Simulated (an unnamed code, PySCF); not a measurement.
# How long does CCSD(T) take for C5H12?

C5H12 (SMILES CCC(C)C) has 17 atoms, and is taken here as neutral and with spin multiplicity 1. A run at the CCSD(T)/def2-TZVPP level (323 basis functions) took 34 s in the unnamed code, on one NVIDIA H100 GPU and 2 threads of an AMD EPYC 7R13 (Zen 3).

Neighbour distances: C–C 1.52 to 1.53 Å, C–H 1.09 to 1.10 Å. Single points, run with the unnamed code. Each one ran with one NVIDIA H100 GPU and 2 threads of an AMD EPYC 7R13 (Zen 3).

| Method | Basis | Energy (hartree) | Correlation energy (hartree) | HOMO–LUMO gap (eV) | Dipole (D) | Wall time | Notes |
| --- | --- | --- | --- | --- | --- | --- | --- |
| BLYP-D4 | def2-TZVPP (323 functions) | −197.73165 | – | 7.78 | – | 22 s |  |
| revPBE-D4 | def2-TZVPP (323 functions) | −197.81035 | – | 7.91 | – | 23 s |  |
| B97M-V | def2-TZVPP (323 functions) | −197.84628 | – | 8.40 | – | 17 s |  |
| r²SCAN-D4 | def2-TZVPP (323 functions) | −197.71167 | – | 8.87 | 0.10 | 22 s | also forces |
| BHLYP-D4 | def2-TZVPP (323 functions) | −197.72020 | – | 11.92 | – | 26 s |  |
| HSE06-D4 | def2-TZVPP (323 functions) | −197.58445 | – | 9.22 | – | 19 s |  |
| PBE0-D4 | def2-TZVPP (323 functions) | −197.59846 | – | 10.00 | – | 21 s |  |
| B2PLYP | def2-TZVPP (323 functions) | −197.64025 | – | – | – | 18 s | 5 frozen orbitals |
| MP2 | def2-QZVPP (645 functions) | −197.36512 | −0.94918 | – | – | 24 s | 5 frozen orbitals |
| RPA@PBE | def2-TZVPP (323 functions) | −197.88484 | −1.52394 | – | – | 14 s | 5 frozen orbitals |
| CCSD(T) | def2-TZVPP (323 functions) | −197.39790 | −0.99146 | – | – | 34 s | 5 frozen orbitals |

No ratio to BLYP-D4/def2-TZVPP is drawn for the higher levels, because of different settings or a GPU on a shared host. A busy host probably lengthened several of these runs.

Neighbour distances: C–C 1.52 to 1.53 Å, C–H 1.09 to 1.10 Å. Single points, computed with PySCF 2.14.0. Hardware for each run: 1 thread of an Arm Neoverse V2.

| Method | Basis | Energy (hartree) | Correlation energy (hartree) | HOMO–LUMO gap (eV) | Dipole (D) | Notes |
| --- | --- | --- | --- | --- | --- | --- |
| HF | 3-21G (69 functions) | −195.25059 | – | 18.88 | 0.05 | also forces |
| TPSSh | 3-21G (69 functions) | −196.71929 | – | 10.90 | 0.05 | also forces |
| MP2 | 3-21G (69 functions) | −195.71421 | −0.46362 | – | – | 5 frozen orbitals; also forces |
| CCSD(T) | 6-31+G* (114 functions) | −197.08334 | −0.75144 | – | – | 5 frozen orbitals |

The CCSD(T)/def2-TZVPP run was launched with `dft run in.yaml --threads 2 --pin off --events-out ev --progress --plain --max-ram 32768MiB --backend cuda --devices 0, --max-vram 18GiB`.

Times are wall-clock times, each measured once on a shared host, where other jobs can slow it. Other jobs may have used the GPU too. The times of the unnamed code are those of a development build of December 2026. Unless noted, its times include a search for a lower state from other starts. Results belong to these settings; their convergence is not shown here.
